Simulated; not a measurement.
# What r²SCAN and PBE-QIDH cost for CH5ClGeOSi

CH5ClGeOSi has 10 atoms, and is taken here with a charge of +1 and with spin multiplicity 2. A run at the PBE-QIDH/def2-TZVPP level (264 basis functions) needed 65 s, on 4 threads of an Arm Neoverse V2. Every run below took under five minutes.

Neighbour distances include: Ge–Cl 2.15 Å, Ge–Si 2.37 Å, Ge–O 1.83 Å, Ge–C 1.90 Å. Single points, run with an electronic-structure code. Settings: def2-TZVPP (264 functions); unrestricted. Each run used 4 threads of an Arm Neoverse V2.

| Method | Energy (hartree) | Wall time | Notes |
| --- | --- | --- | --- |
| r²SCAN | −2942.65769 | 25 s |  |
| PBE-QIDH | −2960.62082 | 65 s | 21 frozen orbitals; scalar-relativistic |

No ratio is drawn from the two times, since the runs differ in settings.

The PBE-QIDH run was launched with `dft run in.yaml --threads 4 --pin off --events-out ev --progress --plain --max-ram 10444MiB`.

Each time is the wall time of a single run on a host shared with other jobs, which makes it rough. The program was a development build of December 2026, and later builds may differ in speed. Unless noted, its times include a search for a lower state from other starts. The results hold for the settings shown, and need not be converged.
